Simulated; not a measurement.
# What PBE and CCSD(T) cost for C3InN3

C3InN3 has 7 atoms, and is taken here with a charge of +1 and with spin multiplicity 2. A run at the CCSD(T)/def2-TZVPP level (236 basis functions) needed 22 s, on one NVIDIA H100 GPU and 2 threads of an AMD EPYC 7R13 (Zen 3). Every run below took under ten minutes.

Neighbour distances: In–C 2.08 Å, C–N 1.15 Å. Single points, computed with an electronic-structure code. Settings: unrestricted; core potential.

| Method | Basis | Energy (hartree) | Correlation energy (hartree) | Wall time | Hardware | Notes |
| --- | --- | --- | --- | --- | --- | --- |
| PBE-D4 | def2-TZVPP (236 functions) | −468.01350 | – | 52 s | 2 threads, AMD EPYC 7R13 (Zen 3) |  |
| r²SCAN-D4 | def2-TZVPP (236 functions) | −468.23643 | – | 2.2 min | 2 threads, AMD EPYC 7R13 (Zen 3) |  |
| B3LYP-D4 | def2-TZVPP (236 functions) | −468.38381 | – | 3.1 min | 2 threads, AMD EPYC 7R13 (Zen 3) |  |
| PBE0-D4 | def2-TZVPP (236 functions) | −467.97421 | – | 4.4 min | 2 threads, AMD EPYC 7R13 (Zen 3) |  |
| ωB97M-V | def2-TZVPP (236 functions) | −468.16917 | – | 5.6 min | 2 threads, AMD EPYC 7R13 (Zen 3) |  |
| B2PLYP | def2-TZVPP (236 functions) | −467.87843 | – | 4.5 min | 2 threads, AMD EPYC 7R13 (Zen 3) | 10 frozen orbitals |
| MP2 | def2-QZVPP (424 functions) | −467.26977 | −1.43574 | 36 s | 1 × NVIDIA H100 + 2 threads, AMD EPYC 7R13 (Zen 3) | 10 frozen orbitals |
| CCSD(T) | def2-TZVPP (236 functions) | −467.08532 | −1.26319 | 22 s | 1 × NVIDIA H100 + 2 threads, AMD EPYC 7R13 (Zen 3) | 10 frozen orbitals |

No ratio to PBE-D4/def2-TZVPP is drawn for the higher levels, because of different hardware or settings or searches for a lower state.

The CCSD(T)/def2-TZVPP run was launched with `dft run in.yaml --threads 2 --pin off --events-out ev --progress --plain --max-ram 22528MiB --backend cuda --devices 0, --max-vram 18GiB`.

Times are wall-clock times, each measured once on a shared host, where other jobs can slow it. Other jobs may have used the GPU too. The times of the program are those of a development build of December 2026. Unless noted, its times include a search for a lower state from other starts. The results hold for the settings shown, and need not be converged.
